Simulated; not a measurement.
The cost of calculations on CH4BClSi

CH4BClSi has 8 atoms, and is taken here as neutral and with spin multiplicity 1. A run at the CCSD(T)/def2-TZVPP level (202 basis functions) took 70 s, on 2 threads of an Arm Neoverse V1. Every run below took under five minutes.

Neighbour distances include: Si–Cl 2.04 Å, Si–C 1.71 Å, B–Si 1.96 Å, C–H 1.08 to 1.09 Å. Single points, run with an electronic-structure code. Settings: def2-TZVPP (202 functions). Hardware for each run: 2 threads of an Arm Neoverse V1.

Method     Energy (hartree)  Correlation energy (hartree)  HOMO–LUMO gap (eV)  Wall time  Notes
PBE-D4     −814.63921        –                             –                   2.4 s
r²SCAN-D4  −814.97158        –                             –                   5.5 s
B3LYP-D4   −815.12548        –                             –                   3.2 s
PBE0-D4    −814.71237        –                             3.65                3.7 s
ωB97M-V    −814.98502        –                             –                   12 s
CCSD(T)    −813.97363        −0.64796                      –                   70 s       12 frozen orbitals

With matching settings and hardware, r²SCAN-D4 took about 2.3 times as long as PBE-D4, ωB97M-V about 4.8 times and CCSD(T) about 29 times.

The CCSD(T) run was launched with:
    dft run in.yaml --threads 2 --pin off --events-out ev --progress --plain --max-ram 4352MiB

Each time is the wall time of a single run on a shared host, where other jobs can slow it. The program was a development build of December 2026, and later builds may differ in speed. Unless noted, its times include a search for a lower state from other starts. Results belong to these settings; their convergence is not shown here.
